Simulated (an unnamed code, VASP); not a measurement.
# WMoTe4 at 6 levels of theory: results, times and hardware

The system is a slab of composition WMoTe4. A run at the HSE06 level (6 atoms, 6×6×1 k mesh) took 8.1 min in the unnamed code, on 4 threads of an Arm Neoverse V2.

Cell: 6 atoms, edges of 3.541, 3.541 and 45.699 Å, angles of 90°, 90° and 120°. Single points with forces and stress, computed with the unnamed code. Settings: no spin polarisation.

| Method | Basis | k mesh | Gap (eV) | Largest force (eV/Å) | Wall time | Hardware | Notes |
| --- | --- | --- | --- | --- | --- | --- | --- |
| PBE | PAW, 420 eV | 12×12×1 | 0.99 | 0.347 | 29 s | 4 threads, Arm Neoverse V2 | also bands on a path |
| r²SCAN | PAW, 500 eV | 6×6×1 | 1.06 | 0.052 | 23 s | 4 threads, Arm Neoverse V1 | also fields on a grid |
| HSE06 | PAW, 420 eV | 6×6×1 | 1.38 | 0.314 | 8.1 min | 4 threads, Arm Neoverse V2 | also bands on a path |
| PBE0 | PAW, 420 eV | 6×6×1 | 2.01 | 0.312 | 8.2 min | 4 threads, Arm Neoverse V2 | also bands on a path |

No ratio to PBE is drawn for r²SCAN, HSE06 or PBE0, since the runs differ in hardware or settings.

The cell is the same as above. Single points with forces and stress, run with VASP 6.6.1. Settings: no spin polarisation.

| Method | Basis | k mesh | Gap (eV) | Largest force (eV/Å) | Hardware | Notes |
| --- | --- | --- | --- | --- | --- | --- |
| PBE | PAW (Mo_sv, Te, W_sv), 400 eV | 12×12×1 | 0.99 | 0.366 | 1 MPI rank, AMD EPYC (Zen 3) | also fields on a grid |
| r²SCAN | PAW (Mo_sv, Te, W_sv), 440 eV | 6×6×1 | 1.11 | 0.076 | 1 MPI rank, Intel Xeon |  |
| HSE06 | PAW (Mo_sv, Te, W_sv), 400 eV | 6×6×1 | 1.38 | 0.328 | 1 MPI rank, AMD EPYC (Zen 5) | also fields on a grid |

Another structure of this composition, at the start: 6 atoms, edges of 3.509, 3.509 and 45.699 Å, angles of 90°, 90° and 120°. Relaxations of the atoms and part of the cell, computed with the unnamed code. Settings: a 12×12×1 k mesh; no spin polarisation. Each one ran with 4 threads of an Arm Neoverse V2.

| Method | Basis | Gap (eV) | Wall time | Notes |
| --- | --- | --- | --- | --- |
| PBE-D4 | PAW, 420 eV | 1.03 | 65 s | also fields on a grid |
| r²SCAN+rVV10 | PAW, 500 eV | 1.00 | 4.6 min |  |

No cost ratio is given, since the runs differ in settings.

The HSE06 (unnamed code) run was launched with `dft run input.yaml --threads 4 --pin off --max-ram 5529MiB --backend cpu --events-out ev --progress --plain --runs-dir out`.

Each time is the wall time of a single run on a shared host, where other jobs can slow it. The times of the unnamed code are those of a development build of December 2026. Gaps lie between the cell's highest filled and lowest empty level on the k mesh. The results hold for the settings shown, and need not be converged.
